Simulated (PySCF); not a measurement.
# Timings for C8H12SSi: KT2 and PBE0

C8H12SSi (SMILES c1csc([SiH]2CCCC2)c1) has 22 atoms, and is taken here as neutral and with spin multiplicity 1. An NMR calculation at the PBE0/pcSseg-1 level (244 basis functions) took 57 s in PySCF, on 1 thread of an Arm Neoverse V2.

Neighbour distances include: C–S 1.71 to 1.73 Å, Si–C 1.87 to 1.90 Å, C–C 1.37 to 1.54 Å, Si–H 1.50 Å. NMR calculations, run with PySCF 2.14.0 (with in-house routines). Settings: pcSseg-1 (244 functions); density fitting. Hardware for each run: 1 thread of an Arm Neoverse V2.

| Method | Mean C shielding (ppm) | Mean H shielding (ppm) | HOMO–LUMO gap (eV) | Wall time | Notes |
| --- | --- | --- | --- | --- | --- |
| KT2 | 106.7 | 28.04 | 4.23 | 68 s |  |
| PBE0 | 102.8 | 28.09 | 6.06 | 57 s | continuum solvent, chloroform; also field gradients |

No ratio is drawn from the two times, since the runs differ in settings.

Times are wall-clock times, each measured once on a shared host, where other jobs can slow it. The results hold for the settings shown, and need not be converged.
